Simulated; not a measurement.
# CH2BBrO2 at 2 levels of theory: results, times and hardware

CH2BBrO2 has 7 atoms, and is taken here with a charge of +1 and with spin multiplicity 2. A run at the RPA@r²SCAN/def2-TZVP level (184 basis functions) took 21 s, on 4 threads of an Arm Neoverse V1. Every run below took under a minute.

Neighbour distances include: C–Br 1.92 Å, C–O 1.48 Å, B–O 1.33 to 1.35 Å, B–C 1.50 Å. Single point with forces, run with an electronic-structure code. Settings: def2-SVPD (143 functions); unrestricted. B3LYP took 7.5 s on 4 threads of an Arm Neoverse V1. Result: energy −2788.00199 hartree.

Another geometry was used too. Neighbour distances include: C–Br 1.89 Å, C–O 1.40 Å, B–O 1.07 to 1.48 Å, B–C 1.52 Å. The geometry need not be a minimum. Single point, run with an electronic-structure code. Settings: def2-TZVP (184 functions); unrestricted. RPA@r²SCAN (18 frozen orbitals) took 21 s on 4 threads of an Arm Neoverse V1. Result: energy −2786.79058 hartree, correlation energy −1.29870 hartree.

The RPA@r²SCAN/def2-TZVP run was launched with `dft run in.yaml --threads 4 --pin off --events-out ev --progress --plain --max-ram 10444MiB`.

Each time is the wall time of a single run on a host shared with other jobs, which makes it rough. The times of the program are those of a development build of December 2026. Unless noted, its times include a search for a lower state from other starts. The results hold for the settings shown, and need not be converged.
